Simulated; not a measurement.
# NbZn47O48: results and run times by method

The system is a supercell of composition NbZn47O48. A run at the HSE06 level (96 atoms, 1×1×1 shifted k mesh) finished in 76 s, on one NVIDIA GB200 GPU and 8 threads of an Arm Neoverse V2. Every run below took under five minutes.

Cell: 96 atoms, edges of 9.690, 11.189 and 10.429 Å, angles of 90°, 11.78 Å³ per atom. Single point with forces, populations and analysis of states, run with an electronic-structure code. Settings: plane waves to 420 eV with PAW; a 1×1×1 shifted k mesh; spin-polarised; symmetry off. HSE06 took 76 s on one NVIDIA GB200 GPU and 8 threads of an Arm Neoverse V2. Result: gap 1.16 eV, largest force 0.277 eV/Å, net moment 1.00 μB.

At one k point in this cell, the results of HSE06 may be off.

Starting cell: 96 atoms, edges of 9.690, 11.189 and 10.429 Å, angles of 90°, 11.78 Å³ per atom. Its atoms' positions may differ from those above. Relaxation of the atoms, run with an electronic-structure code. Further output: populations. Settings: plane waves to 420 eV with PAW; a 1×1×1 shifted k mesh; spin-polarised; symmetry off. PBEsol took 16 s on one NVIDIA GB200 GPU and 8 threads of an Arm Neoverse V2. Result: gap 0.34 eV, net moment 1.00 μB.

The HSE06 run was launched with `dft run in.yaml --threads 8 --pin off --max-ram 118750MiB --runs-dir r --events-out ev --progress --plain --backend cuda --devices 0, --max-vram 170GiB`.

Times are wall-clock times, each measured once on a shared host, where other jobs can slow it. Other jobs may have used the GPU too. The program was a development build of December 2026, and later builds may differ in speed. With spin, its times can include a search for a lower state. Gaps lie between the cell's highest filled and lowest empty level on the k mesh. Results belong to these settings; their convergence is not shown here.
